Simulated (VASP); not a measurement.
# Mn2Te3S at 2 levels of theory: results, times and hardware

The system is a crystal of composition Mn2Te3S. A run at the r²SCAN level (6 atoms, 6×6×6 k mesh) needed 20 min in VASP, with 1 MPI rank on an AMD EPYC (Zen 5).

Cell: 6 atoms, space group P4/mmm, edges of 5.099, 5.099 and 5.626 Å, angles of 90°, 24.37 Å³ per atom. Single points with forces, stress, populations and fields on a grid, run with VASP 6.6.1. Settings: a 6×6×6 k mesh; spin-polarised.
- PBE (plane waves to 500 eV with PAW (Mn_pv, S, Te)): 4.9 min with 1 MPI rank on an Intel Xeon; no gap, pressure −0.1 GPa, net moment 7.50 μB
- r²SCAN (plane waves to 550 eV with PAW (Mn_pv, S, Te)): 20 min with 1 MPI rank on an AMD EPYC (Zen 5); no gap, pressure 1.8 GPa, net moment 7.97 μB

No cost ratio is given, since the runs differ in hardware and settings. The time of r²SCAN includes a first step with PBE, which took 5.3 min.

Each step of the r²SCAN run was launched with `mpirun -np 1 vasp_std > vasp.out`.

Each time is the wall time of a single run on a host shared with other jobs, which makes it rough. The results hold for the settings shown, and need not be converged.
